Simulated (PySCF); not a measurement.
# C8H9N at 2 levels of theory: results, times and hardware

C8H9N (SMILES C=Nc1ccc(C)cc1) has 18 atoms, and is taken here as neutral and with spin multiplicity 1. An NMR calculation at the PBE0/pcSseg-1 level (198 basis functions) needed 21 s in PySCF, on 1 thread of an Arm Neoverse V2.

Neighbour distances: C–N 1.25 to 1.38 Å, C–C 1.38 to 1.50 Å, C–H 1.08 to 1.09 Å. NMR calculations, computed with PySCF 2.14.0 (with in-house routines). Settings: density fitting. Each one ran with 1 thread of an Arm Neoverse V2.
- BLYP (pcSseg-0, 99 functions; also field gradients and a triplet excitation): 16 s; mean C shielding 62.1 ppm, mean H shielding 27.57 ppm, HOMO–LUMO gap 3.27 eV
- PBE0 (pcSseg-1, 198 functions): 21 s; mean C shielding 62.8 ppm, mean H shielding 25.96 ppm, HOMO–LUMO gap 5.36 eV

No cost ratio is given, since the runs differ in settings.

Times are wall-clock times, each measured once on a host shared with other jobs, which makes it rough. Results belong to these settings; their convergence is not shown here.
